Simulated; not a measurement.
# How long does CCSD(T) take for C2H4BrF?

C2H4BrF has 8 atoms, and is taken here as neutral and with spin multiplicity 1. A run at the CCSD(T)/def2-TZVPP level (197 basis functions) needed 94 s, on 4 threads of an Arm Neoverse V1. Every run below took under five minutes.

Neighbour distances: C–F 1.35 Å, C–C 1.39 Å, C–H 1.08 to 1.28 Å. No bond of normal length joins Br and C2H4F, which come within 1.95 Å. The geometry comes from a search for a transition state. Single points, run with an electronic-structure code. Each one ran with 4 threads of an Arm Neoverse V1.

| Method | Basis | Energy (hartree) | Correlation energy (hartree) | HOMO–LUMO gap (eV) | Wall time | Notes |
| --- | --- | --- | --- | --- | --- | --- |
| LDA | def2-TZVPP (197 functions) | −2747.66614 | – | – | 0.90 s |  |
| PBE-D4 | def2-TZVPP (197 functions) | −2752.01586 | – | – | 1.4 s |  |
| B97M-V | def2-TZVPP (197 functions) | −2752.09247 | – | – | 7.0 s |  |
| r²SCAN-D4 | def2-TZVPP (197 functions) | −2752.49101 | – | – | 3.0 s |  |
| HF | STO-3G (37 functions) | −2719.61782 | – | – | 0.17 s |  |
| B3LYP-D4 | def2-TZVPP (197 functions) | −2752.63495 | – | – | 1.8 s |  |
| PBE0-D4 | def2-TZVPP (197 functions) | −2752.10508 | – | 3.62 | 2.0 s |  |
| ωB97M-V | def2-TZVPP (197 functions) | −2752.37318 | – | – | 7.0 s |  |
| B2PLYP | def2-TZVPP (197 functions) | −2752.07698 | – | – | 3.9 s | 12 frozen orbitals |
| MP2 | def2-QZVPP (380 functions) | −2751.16952 | −1.23567 | – | 15 s | 12 frozen orbitals |
| RPA@PBE | def2-TZVPP (197 functions) | −2751.19215 | −1.37900 | – | 4.7 s | 12 frozen orbitals |
| CCSD(T) | def2-TZVPP (197 functions) | −2750.80822 | −0.93199 | – | 94 s | 12 frozen orbitals |

At the same numerical settings on the same kind of machine, B2PLYP/def2-TZVPP took about 2.7 times as long as PBE-D4/def2-TZVPP, RPA@PBE/def2-TZVPP about 3.2 times and CCSD(T)/def2-TZVPP about 65 times. No ratio to PBE-D4/def2-TZVPP is drawn for MP2/def2-QZVPP, since the runs differ in settings.

The CCSD(T)/def2-TZVPP run was launched with `dft run in.yaml --threads 4 --pin off --events-out ev --progress --plain --max-ram 9574MiB`.

Times are wall-clock times, each measured once on a host shared with other jobs, which makes it rough. The times of the program are those of a development build of December 2026. Unless noted, its times include a search for a lower state from other starts. Results belong to these settings; their convergence is not shown here.
